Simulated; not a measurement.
# CH5AlB2: results and run times by method

CH5AlB2 (SMILES BB=[CH][AlH2]) has 9 atoms, and is taken here as neutral and with spin multiplicity 1. A run at the CCSD(T)/def2-TZVPP level (205 basis functions) finished in 38 s, on 2 threads of an Intel Xeon Platinum 8259CL (Cascade Lake).

Neighbour distances include: Al–C 1.94 Å, B–C 1.37 Å, B–B 1.63 Å, Al–H 1.58 Å. Single points, computed with an electronic-structure code. Settings: def2-TZVPP (205 functions). Hardware for each run: 2 threads of an Intel Xeon Platinum 8259CL (Cascade Lake).

| Method | Energy (hartree) | Correlation energy (hartree) | HOMO–LUMO gap (eV) | Wall time | Notes |
| --- | --- | --- | --- | --- | --- |
| PBE-D4 | −332.91364 | – | – | 2.6 s |  |
| r²SCAN-D4 | −333.10659 | – | – | 4.3 s |  |
| B3LYP-D4 | −333.24775 | – | – | 3.2 s |  |
| PBE0-D4 | −332.95568 | – | 4.82 | 3.3 s |  |
| ωB97M-V | −333.12380 | – | – | 8.5 s |  |
| CCSD(T) | −332.52501 | −0.49606 | – | 38 s | 8 frozen orbitals |

With matching settings and hardware, r²SCAN-D4 took about 1.7 times as long as PBE-D4, ωB97M-V about 3.3 times and CCSD(T) about 15 times.

The CCSD(T) run was launched with `dft run in.yaml --threads 2 --pin off --events-out ev --progress --plain --max-ram 4352MiB`.

Times are wall-clock times, each measured once on a host shared with other jobs, which makes it rough. The times of the program are those of a development build of December 2026. Unless noted, its times include a search for a lower state from other starts. Results belong to these settings; their convergence is not shown here.
